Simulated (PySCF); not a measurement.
# C3H9FOSi3: results and run times by method

C3H9FOSi3 (SMILES C=C(F)[Si]1(C)[SiH2]O[SiH2]1) has 17 atoms, and is taken here as neutral and with spin multiplicity 1. A TDDFT calculation at the B3LYP/def2-SVPD level (250 basis functions) needed 1.8 min in PySCF, on 1 thread of an Arm Neoverse N1. Every run below took under five minutes.

Neighbour distances include: Si–Si 2.36 Å, Si–O 1.66 Å, Si–C 1.91 Å, C–F 1.36 Å. TDDFT calculation with polarisability, computed with PySCF 2.14.0 (with in-house routines). Settings: def2-SVPD (250 functions); density fitting. B3LYP (8 singlets and 3 triplets) took 1.8 min on 1 thread of an Arm Neoverse N1. Result: lowest singlet excitation 5.10 eV, HOMO–LUMO gap 5.85 eV.

The geometry is the same as above. NMR calculation with field gradients, run with PySCF 2.14.0 (with in-house routines). Settings: pcSseg-1 (202 functions); density fitting. PBE0 took 62 s on 1 thread of an Arm Neoverse N1. Result: mean C shielding 90.0 ppm, mean H shielding 27.69 ppm, HOMO–LUMO gap 6.25 eV.

Each time is the wall time of a single run on a shared host, where other jobs can slow it. Results belong to these settings; their convergence is not shown here.
